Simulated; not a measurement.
How long does PBE0 take for TiSiH6O4?

TiSiH6O4 has 12 atoms, and is taken here with a charge of −1 and with spin multiplicity 2. A run at the PBE0/def2-SVPD level (198 basis functions) took 56 s, on 2 threads of an Arm Neoverse V1. Every run below took under five minutes.

Neighbour distances: Ti–O 1.78 to 1.79 Å, Si–O 1.65 Å, Si–H 1.50 Å, O–H 0.96 Å. Single point, run with an electronic-structure code. Settings: def2-SVPD (198 functions); unrestricted; no search from other starts. PBE0 took 56 s on 2 threads of an Arm Neoverse V1. Result: energy −1442.65850 hartree.

Another geometry was used too. Neighbour distances: Ti–O 1.80 Å, Si–O 1.63 Å, Si–H 1.49 Å, O–H 0.96 Å. Single point with forces, run with an electronic-structure code. Settings: def2-TZVPP (314 functions); unrestricted. wPBEh took 2.6 min on 4 threads of an Arm Neoverse V2. Result: energy −1443.28183 hartree.

The PBE0/def2-SVPD run was launched with:
    dft run input.yaml --threads 2 --pin off --max-ram 6090MiB --events-out events.jsonl --progress --plain --runs-dir runs

Times are wall-clock times, each measured once on a host shared with other jobs, which makes it rough. The program was a development build of December 2026, and later builds may differ in speed. Unless noted, its times include a search for a lower state from other starts. The results hold for the settings shown, and need not be converged.
